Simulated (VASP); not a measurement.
# The cost of calculations on ThTl2

The system is a crystal of composition ThTl2. A run at the r²SCAN level (3 atoms, 8×8×10 k mesh) finished in 12 min in VASP, with 1 MPI rank on an Intel Xeon.

Cell: 3 atoms, space group P6/mmm, edges of 5.280, 5.280 and 3.591 Å, angles of 90°, 90° and 120°, 28.90 Å³ per atom. Single points with forces and stress, run with VASP 6.6.1. Settings: an 8×8×10 k mesh; no spin polarisation.
- PBE (plane waves to 500 eV with PAW (Th, Tl_d)): 1.8 min with 1 MPI rank on an AMD EPYC (Zen 5); no gap, pressure 0.0 GPa
- PBEsol (plane waves to 500 eV with PAW (Th, Tl_d)): 1.7 min with 1 MPI rank on an AMD EPYC (Zen 5); no gap, pressure −3.4 GPa
- r²SCAN (plane waves to 800 eV with PAW (Th, Tl_d)): 12 min with 1 MPI rank on an Intel Xeon; no gap, pressure −1.2 GPa

No ratio to PBE is drawn for r²SCAN, since the runs differ in hardware and settings. The time of r²SCAN includes a first step with PBE, which took 2.7 min.

Each step of the r²SCAN run was launched with `mpirun -np 1 vasp_std > vasp.out`.

Times are wall-clock times, each measured once on a shared host, where other jobs can slow it. The results hold for the settings shown, and need not be converged.
